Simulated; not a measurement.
# The cost of calculations on SiH6OF2

SiH6OF2 has 10 atoms, and is taken here as neutral and with spin multiplicity 1. A run at the CCSD(T)/def2-TZVPP level (219 basis functions) needed 90 s, on 4 threads of an Arm Neoverse V1. Every run below took under five minutes.

Neighbour distances include: Si–F 1.62 Å, Si–O 1.62 Å, Si–H 1.47 to 1.48 Å, F–H 0.93 Å. No bond of normal length joins SiH3OF, H2 and HF, which come within 1.80 Å. The geometry need not be a minimum. Single points, run with an electronic-structure code. Each one ran with 4 threads of an Arm Neoverse V1.

| Method | Basis | Energy (hartree) | Correlation energy (hartree) | HOMO–LUMO gap (eV) | Wall time | Notes |
| --- | --- | --- | --- | --- | --- | --- |
| LDA | def2-TZVPP (219 functions) | −565.20665 | – | – | 0.85 s |  |
| PBE-D4 | def2-TZVPP (219 functions) | −567.80938 | – | – | 1.2 s |  |
| B97M-V | def2-TZVPP (219 functions) | −568.06572 | – | – | 6.5 s |  |
| r²SCAN-D4 | def2-TZVPP (219 functions) | −568.09284 | – | – | 2.8 s |  |
| HF | STO-3G (30 functions) | −558.94279 | – | – | 0.10 s |  |
| B3LYP-D4 | def2-TZVPP (219 functions) | −568.28185 | – | – | 1.6 s |  |
| PBE0-D4 | def2-TZVPP (219 functions) | −567.84176 | – | 9.92 | 1.9 s |  |
| ωB97M-V | def2-TZVPP (219 functions) | −568.12993 | – | – | 5.5 s |  |
| B2PLYP | def2-TZVPP (219 functions) | −567.96657 | – | – | 3.3 s | 8 frozen orbitals |
| MP2 | def2-QZVPP (421 functions) | −567.42805 | −1.00588 | – | 15 s | 8 frozen orbitals |
| RPA@PBE | def2-TZVPP (219 functions) | −567.80261 | −1.45796 | – | 3.3 s | 8 frozen orbitals |
| CCSD(T) | def2-TZVPP (219 functions) | −567.37475 | −0.97594 | – | 90 s | 8 frozen orbitals |

With matching settings and hardware, B2PLYP/def2-TZVPP took about 2.6 times as long as PBE-D4/def2-TZVPP, RPA@PBE/def2-TZVPP about 2.6 times and CCSD(T)/def2-TZVPP about 72 times. No ratio to PBE-D4/def2-TZVPP is drawn for MP2/def2-QZVPP, since the runs differ in settings.

The CCSD(T)/def2-TZVPP run was launched with `dft run in.yaml --threads 4 --pin off --events-out ev --progress --plain --max-ram 9574MiB`.

Each time is the wall time of a single run on a shared host, where other jobs can slow it. The times of the program are those of a development build of December 2026. Unless noted, its times include a search for a lower state from other starts. Results belong to these settings; their convergence is not shown here.
